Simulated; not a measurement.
# The cost of calculations on CHCaClMg

CHCaClMg (SMILES [H][Ca]12<-[Cl][Mg]1[C]2) has 5 atoms, and is taken here as neutral and with spin multiplicity 3, which need not be its ground state. A run at the r²SCAN-D4/def2-SVP level (79 basis functions) took 5.7 s, on 2 threads of an Intel Xeon at 2.5 GHz (Skylake/Cascade Lake). Every run below took under ten seconds.

Neighbour distances include: Ca–Cl 2.48 Å, Ca–Mg 3.27 Å, Mg–Cl 2.36 Å, Ca–C 2.44 Å. Single points, run with an electronic-structure code. Settings: unrestricted. Each one ran with 2 threads of an Intel Xeon at 2.5 GHz (Skylake/Cascade Lake).

| Method | Basis | Energy (hartree) | Wall time | Notes |
| --- | --- | --- | --- | --- |
| r²SCAN-D4 | def2-SVP (79 functions) | −1376.03761 | 5.7 s | no search from other starts |
| HF | STO-3G (37 functions) | −1359.55100 | 1.3 s |  |

No cost ratio is given, since the runs differ in settings. ⟨S²⟩ of the unrestricted determinant reaches 2.70, against 2.00 for a pure spin state.

The r²SCAN-D4/def2-SVP run was launched with `dft run input.yaml --threads 2 --pin off --max-ram 4350MiB --events-out events.jsonl --progress --plain --runs-dir runs`.

Times are wall-clock times, each measured once on a host shared with other jobs, which makes it rough. The program was a development build of December 2026, and later builds may differ in speed. Unless noted, its times include a search for a lower state from other starts. Results belong to these settings; their convergence is not shown here.
